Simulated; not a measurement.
# AlSi2H4OCl: results and run times by method

AlSi2H4OCl has 9 atoms, and is taken here as neutral and with spin multiplicity 1. A run at the r²SCAN-D4/def2-SVP level (106 basis functions) finished in 3.0 s, on 2 threads of an Arm Neoverse V1. Every run below took under ten seconds.

Neighbour distances include: Al–Cl 2.03 Å, Al–Si 2.46 to 2.53 Å, Si–O 1.59 to 1.74 Å, Si–H 1.48 Å. Single points, computed with an electronic-structure code. Each one ran with 2 threads of an Arm Neoverse V1.

| Method | Basis | Energy (hartree) | Wall time | Notes |
| --- | --- | --- | --- | --- |
| r²SCAN-D4 | def2-SVP (106 functions) | −1358.70323 | 3.0 s | no search from other starts |
| HF | STO-3G (45 functions) | −1341.05303 | 0.24 s |  |

No cost ratio is given, since the runs differ in settings.

The r²SCAN-D4/def2-SVP run was launched with `dft run input.yaml --threads 2 --pin off --max-ram 4350MiB --events-out events.jsonl --progress --plain --runs-dir runs`.

Each time is the wall time of a single run on a host shared with other jobs, which makes it rough. The program was a development build of December 2026, and later builds may differ in speed. Unless noted, its times include a search for a lower state from other starts. The results hold for the settings shown, and need not be converged.
